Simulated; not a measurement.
# ZrH4S3O: results and run times by method

ZrH4S3O (SMILES [OH][Zr]([SH])([SH])[SH]) has 9 atoms, and is taken here as neutral and with spin multiplicity 1. A run at the CCSD(T)/def2-TZVPP level (269 basis functions) needed 5.1 min, on 4 threads of an Arm Neoverse V2.

Neighbour distances: Zr–S 2.44 to 2.45 Å, Zr–O 1.89 Å, S–H 1.35 Å, O–H 0.95 Å. Single points, computed with an electronic-structure code. Settings: core potential. Each one ran with 4 threads of an Arm Neoverse V2.

| Method | Basis | Energy (hartree) | Correlation energy (hartree) | HOMO–LUMO gap (eV) | Dipole (D) | Wall time | Notes |
| --- | --- | --- | --- | --- | --- | --- | --- |
| LDA | def2-TZVPP (269 functions) | −1314.78747 | – | 3.60 | – | 1.6 s |  |
| revPBE-D4 | def2-TZVPP (269 functions) | −1319.38052 | – | 3.68 | – | 2.9 s |  |
| B97M-V | def2-TZVPP (269 functions) | −1319.24876 | – | 4.20 | – | 14 s |  |
| r²SCAN-D4 | def2-TZVPP (269 functions) | −1319.47386 | – | 4.09 | 3.04 | 7.5 s | also forces |
| CAM-B3LYP-D4 | def2-TZVPP (269 functions) | −1319.53152 | – | 7.98 | – | 4.9 s |  |
| HSE06-D4 | def2-TZVPP (269 functions) | −1319.03034 | – | 4.86 | – | 4.8 s |  |
| PBE0-D4 | def2-TZVPP (269 functions) | −1319.05730 | – | 5.63 | – | 4.5 s |  |
| B2PLYP | def2-TZVPP (269 functions) | −1319.04676 | – | – | – | 7.5 s | 16 frozen orbitals |
| MP2 | def2-QZVPP (468 functions) | −1317.90773 | −1.25083 | – | – | 19 s | 16 frozen orbitals |
| RPA@PBE | def2-TZVPP (269 functions) | −1318.34032 | −1.80937 | – | – | 7.5 s | 16 frozen orbitals |
| CCSD(T) | def2-TZVPP (269 functions) | −1317.84958 | −1.23399 | – | – | 5.1 min | 16 frozen orbitals |

At the same numerical settings on the same kind of machine, B2PLYP/def2-TZVPP took about 4.6 times as long as LDA/def2-TZVPP, RPA@PBE/def2-TZVPP about 4.6 times and CCSD(T)/def2-TZVPP about 180 times. No ratio to LDA/def2-TZVPP is drawn for r²SCAN-D4/def2-TZVPP or MP2/def2-QZVPP, since the runs differ in settings.

The CCSD(T)/def2-TZVPP run was launched with `dft run in.yaml --threads 4 --pin off --events-out ev --progress --plain --max-ram 10444MiB`.

Times are wall-clock times, each measured once on a host shared with other jobs, which makes it rough. The times of the program are those of a development build of December 2026. Unless noted, its times include a search for a lower state from other starts. The results hold for the settings shown, and need not be converged.
